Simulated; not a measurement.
# CHBFNS: results and run times by method

CHBFNS has 6 atoms, and is taken here as neutral and with spin multiplicity 1. A run at the CCSD(T)/def2-TZVPP level (180 basis functions) took 59 s, on 2 threads of an Arm Neoverse V1.

Neighbour distances include: C–S 1.80 Å, B–S 1.87 Å, B–F 1.30 Å, C–N 1.28 Å. Single points, run with an electronic-structure code. Each one ran with 2 threads of an Arm Neoverse V1.

| Method | Basis | Energy (hartree) | Correlation energy (hartree) | HOMO–LUMO gap (eV) | Dipole (D) | Wall time | Notes |
| --- | --- | --- | --- | --- | --- | --- | --- |
| LDA | def2-TZVPP (180 functions) | −613.43793 | – | 3.05 | – | 1.2 s |  |
| BLYP-D4 | def2-TZVPP (180 functions) | −616.46619 | – | 3.17 | – | 2.0 s |  |
| B97M-V | def2-TZVPP (180 functions) | −616.36717 | – | 3.83 | – | 9.5 s |  |
| r²SCAN-D4 | def2-TZVPP (180 functions) | −616.36380 | – | 3.66 | 1.51 | 5.5 s | also forces |
| HF | 6-31G* (76 functions) | −614.58810 | – | – | – | 1.2 s |  |
| HSE06-D4 | def2-TZVPP (180 functions) | −616.10836 | – | 4.62 | – | 3.3 s |  |
| PBE0-D4 | def2-TZVPP (180 functions) | −616.12599 | – | 5.41 | – | 2.7 s |  |
| r²SCANh-D4 | def2-TZVPP (180 functions) | −616.34962 | – | 4.48 | – | 5.5 s |  |
| B2PLYP | def2-TZVPP (180 functions) | −616.22256 | – | – | – | 5.5 s | 9 frozen orbitals |
| MP2 | def2-QZVPP (328 functions) | −615.64938 | −0.91985 | – | – | 16 s | 9 frozen orbitals |
| RPA@PBE | def2-TZVPP (180 functions) | −615.97904 | −1.33013 | – | – | 4.4 s | 9 frozen orbitals |
| CCSD(T) | def2-TZVPP (180 functions) | −615.61920 | −0.91032 | – | – | 59 s | 9 frozen orbitals |

With matching settings and hardware, B2PLYP/def2-TZVPP took about 4.6 times as long as LDA/def2-TZVPP, RPA@PBE/def2-TZVPP about 3.6 times and CCSD(T)/def2-TZVPP about 49 times. No ratio to LDA/def2-TZVPP is drawn for r²SCAN-D4/def2-TZVPP or MP2/def2-QZVPP, since the runs differ in settings.

The CCSD(T)/def2-TZVPP run was launched with `dft run in.yaml --threads 2 --pin off --events-out ev --progress --plain --max-ram 4352MiB`.

Each time is the wall time of a single run on a shared host, where other jobs can slow it. The program was a development build of December 2026, and later builds may differ in speed. Unless noted, its times include a search for a lower state from other starts. Results belong to these settings; their convergence is not shown here.
